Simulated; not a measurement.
# Timings for C4H10AlB: r²SCAN, CCSD(T) and more

C4H10AlB (SMILES B[CH2][Al]([CH3])[CH]=C) has 16 atoms, and is taken here as neutral and with spin multiplicity 1. A run at the CCSD(T)/def2-SVP level (138 basis functions) needed 9.3 s, on 2 threads of an Intel Xeon 6975P-C (Granite Rapids). Every run below took under ten seconds.

Neighbour distances include: Al–C 1.95 to 2.00 Å, C–C 1.35 Å, B–C 1.51 Å, C–H 1.10 to 1.11 Å. Single points, run with an electronic-structure code. Each one ran with 2 threads of an Intel Xeon 6975P-C (Granite Rapids).
- MP2 (def2-TZVPP, 337 functions; 10 frozen orbitals): 9.0 s; energy −424.81152 hartree, correlation energy −0.85991 hartree
- CCSD(T) (def2-SVP, 138 functions; 10 frozen orbitals): 9.3 s; energy −424.47134 hartree, correlation energy −0.80408 hartree

No cost ratio is given, since the runs differ in settings.

Another geometry was used too. Neighbour distances include: Al–C 1.98 to 2.02 Å, C–C 1.33 Å, B–C 1.53 Å, C–H 1.08 to 1.10 Å. Single point, run with an electronic-structure code. Settings: def2-SVP (138 functions); no search from other starts. r²SCAN-D4 took 1.5 s on 2 threads of an Intel Xeon 6975P-C (Granite Rapids). Result: energy −425.33515 hartree, HOMO–LUMO gap 4.58 eV.

The CCSD(T)/def2-SVP run was launched with `dft run input.yaml --threads 2 --pin off --max-ram 5220MiB --events-out events.jsonl --progress --plain --runs-dir runs`.

Times are wall-clock times, each measured once on a host shared with other jobs, which makes it rough. The program was a development build of December 2026, and later builds may differ in speed. Unless noted, its times include a search for a lower state from other starts. The results hold for the settings shown, and need not be converged.
